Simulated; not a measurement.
# Timings for SrAl15O24: PBE, HSE06 and more

The system is a supercell of composition SrAl15O24 with a charge of +1 per cell. A run at the HSE06 level (40 atoms, 1×1×1 shifted k mesh) needed 35 s, on 8 threads of an Intel Xeon Platinum 8488C (Sapphire Rapids), building on an earlier run. Every run below took under a minute.

Cell: 40 atoms, edges of 5.181, 10.361 and 10.361 Å, angles of 55.3°, 8.76 Å³ per atom. Single points with forces, computed with an electronic-structure code. Settings: a 1×1×1 shifted k mesh; spin-polarised; total moment held. Hardware for each run: 8 threads of an Intel Xeon Platinum 8488C (Sapphire Rapids).
- PBE (plane waves to 550 eV with PAW (an earlier set)): 4.7 s; gap 0.35 eV, largest force 0.026 eV/Å, net moment 2.00 μB
- r²SCAN (plane waves to 500 eV with PAW (an earlier set)): 7.3 s; gap 0.41 eV, largest force 0.258 eV/Å, net moment 2.00 μB
- HSE06 (plane waves to 420 eV with PAW (an earlier set); started from an earlier run; also populations, field gradients and analysis of states): 35 s; gap 0.88 eV, largest force 0.618 eV/Å, net moment 2.00 μB

No ratio to PBE is drawn for r²SCAN or HSE06, since the runs differ in settings. At one k point in this cell, the results of HSE06 may be off.

The HSE06 run was launched with `dft run input.yaml --threads 8 --pin off --max-ram 18841MiB --backend cpu --events-out ev --progress --plain --runs-dir out`.

Each time is the wall time of a single run on a shared host, where other jobs can slow it. The program was a development build of December 2026, and later builds may differ in speed. With spin, its times can include a search for a lower state. Gaps lie between the cell's highest filled and lowest empty level on the k mesh. The 1×1×1 mesh is coarse, and a denser one would cost more. Results belong to these settings; their convergence is not shown here.
